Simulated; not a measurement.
CH5BOSSi at 11 levels of theory: results, times and hardware

CH5BOSSi has 10 atoms, and is taken here as neutral and with spin multiplicity 1. A run at the CCSD(T)/def2-TZVPP level (247 basis functions) finished in 2.1 min, on 4 threads of an Arm Neoverse V2.

Neighbour distances include: Si–S 2.08 Å, C–S 1.93 Å, B–Si 2.38 Å, C–O 1.18 Å. Single points, run with an electronic-structure code. Each one ran with 4 threads of an Arm Neoverse V2.

Method        Basis                       Energy (hartree)  Correlation energy (hartree)  HOMO–LUMO gap (eV)  Dipole (D)  Wall time  Notes
LDA           def2-TZVPP (247 functions)  −825.22061        –                             3.70                –           1.3 s
BLYP-D4       def2-TZVPP (247 functions)  −828.91585        –                             3.82                –           2.6 s
B97M-V        def2-TZVPP (247 functions)  −828.75617        –                             4.34                –           9.5 s
r²SCAN-D4     def2-TZVPP (247 functions)  −828.81705        –                             4.26                3.57        5.5 s      also forces
CAM-B3LYP-D4  def2-TZVPP (247 functions)  −828.89396        –                             8.31                –           3.7 s
HSE06-D4      def2-TZVPP (247 functions)  −828.50266        –                             5.18                –           3.5 s
PBE0-D4       def2-TZVPP (247 functions)  −828.52439        –                             5.95                –           3.2 s
B2PLYP        def2-TZVPP (247 functions)  −828.58024        –                             –                   –           6.0 s      13 frozen orbitals
MP2           def2-QZVPP (461 functions)  −827.73557        −0.86728                      –                   –           22 s       13 frozen orbitals
RPA@PBE       def2-TZVPP (247 functions)  −828.12498        −1.35699                      –                   –           5.5 s      13 frozen orbitals
CCSD(T)       def2-TZVPP (247 functions)  −827.73249        −0.89074                      –                   –           2.1 min    13 frozen orbitals

At the same numerical settings on the same kind of machine, B2PLYP/def2-TZVPP took about 4.6 times as long as LDA/def2-TZVPP, RPA@PBE/def2-TZVPP about 4.2 times and CCSD(T)/def2-TZVPP about 96 times. No ratio to LDA/def2-TZVPP is drawn for r²SCAN-D4/def2-TZVPP or MP2/def2-QZVPP, since the runs differ in settings.

The CCSD(T)/def2-TZVPP run was launched with:
    dft run in.yaml --threads 4 --pin off --events-out ev --progress --plain --max-ram 10444MiB

Each time is the wall time of a single run on a shared host, where other jobs can slow it. The times of the program are those of a development build of December 2026. Unless noted, its times include a search for a lower state from other starts. The results hold for the settings shown, and need not be converged.
